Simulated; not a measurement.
# Timings for W32SeS63: PBE, HSE06 and more

The system is a supercell of composition W32SeS63 with a charge of +1 per cell. A run at the HSE06 level (96 atoms, 1×1×1 shifted k mesh) finished in 96 s, on one NVIDIA H100 GPU and 4 threads of an AMD EPYC 7R13 (Zen 3), building on an earlier run. Every run below took under five minutes.

Cell: 96 atoms, edges of 12.508, 12.508 and 12.165 Å, angles of 90°, 90° and 120°, 17.17 Å³ per atom. Single points with forces, computed with an electronic-structure code. Settings: spin-polarised; total moment held. Hardware for each run: one NVIDIA H100 GPU and 4 threads of an AMD EPYC 7R13 (Zen 3).

| Method | Basis | k mesh | Gap (eV) | Largest force (eV/Å) | Net moment (μB) | Wall time | Notes |
| --- | --- | --- | --- | --- | --- | --- | --- |
| PBE | PAW (an earlier set), 420 eV | 2×2×2 shifted | none | 0.057 | 1.00 | 39 s | started from an earlier run; also populations, field gradients and analysis of states |
| r²SCAN | PAW (an earlier set), 500 eV | 1×1×1 shifted | 0.05 | 0.410 | 1.00 | 7.6 s |  |
| HSE06 | PAW (an earlier set), 420 eV | 1×1×1 shifted | – | 0.626 | – | 96 s | started from an earlier run; also populations, field gradients and analysis of states |

No ratio to PBE is drawn for r²SCAN or HSE06, since the runs differ in settings. At one k point in this cell, the results of HSE06 may be off.

Each time is the wall time of a single run on a shared host, where other jobs can slow it. Other jobs may have used the GPU too. The times of the program are those of a development build of December 2026. With spin, its times can include a search for a lower state. Gaps lie between the cell's highest filled and lowest empty level on the k mesh. The results hold for the settings shown, and need not be converged.
